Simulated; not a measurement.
# What PBE and CCSD(T) cost for Si4H9O3F

Si4H9O3F has 17 atoms, and is taken here as neutral and with spin multiplicity 1. A run at the CCSD(T)/def2-TZVPP level (418 basis functions) took 34 s, on one NVIDIA H100 GPU and 4 threads of an AMD EPYC 7R13 (Zen 3). Every run below took under a minute.

Neighbour distances: Si–F 1.58 Å, Si–O 1.61 to 1.64 Å, Si–H 1.48 Å. The geometry need not be a minimum. Single points, run with an electronic-structure code. Hardware for each run: one NVIDIA H100 GPU and 4 threads of an AMD EPYC 7R13 (Zen 3).

| Method | Basis | Energy (hartree) | Correlation energy (hartree) | HOMO–LUMO gap (eV) | Wall time | Notes |
| --- | --- | --- | --- | --- | --- | --- |
| BLYP-D4 | def2-TZVPP (418 functions) | −1489.40336 | – | – | 2.5 s |  |
| PBE-D4 | def2-TZVPP (418 functions) | −1488.48671 | – | – | 2.3 s |  |
| B97M-V | def2-TZVPP (418 functions) | −1489.04292 | – | – | 3.1 s |  |
| r²SCAN-D4 | def2-TZVPP (418 functions) | −1489.18973 | – | – | 3.1 s |  |
| B3LYP-D4 | def2-TZVPP (418 functions) | −1489.56060 | – | – | 2.2 s |  |
| PBE0-D4 | def2-TZVPP (418 functions) | −1488.61533 | – | 8.73 | 2.4 s |  |
| ωB97M-V | def2-TZVPP (418 functions) | −1489.26270 | – | – | 3.6 s |  |
| PBE-QIDH | def2-TZVPP (418 functions) | −1488.23930 | – | – | 3.3 s | 24 frozen orbitals |
| MP2 | def2-QZVPP (778 functions) | −1487.19293 | −1.54285 | – | 10 s | 24 frozen orbitals |
| RPA@PBE | def2-TZVPP (418 functions) | −1487.82358 | −2.34714 | – | 3.8 s | 24 frozen orbitals |
| CCSD(T) | def2-TZVPP (418 functions) | −1487.13251 | −1.53800 | – | 34 s | 24 frozen orbitals |

No ratio to PBE-D4/def2-TZVPP is drawn for the higher levels, because of different settings or a GPU on a shared host.

The CCSD(T)/def2-TZVPP run was launched with `dft run in.yaml --threads 4 --pin off --events-out ev --progress --plain --max-ram 41984MiB --backend cuda --devices 0, --max-vram 37GiB`.

Each time is the wall time of a single run on a host shared with other jobs, which makes it rough. Other jobs may have used the GPU too. The times of the program are those of a development build of December 2026. Unless noted, its times include a search for a lower state from other starts. Results belong to these settings; their convergence is not shown here.
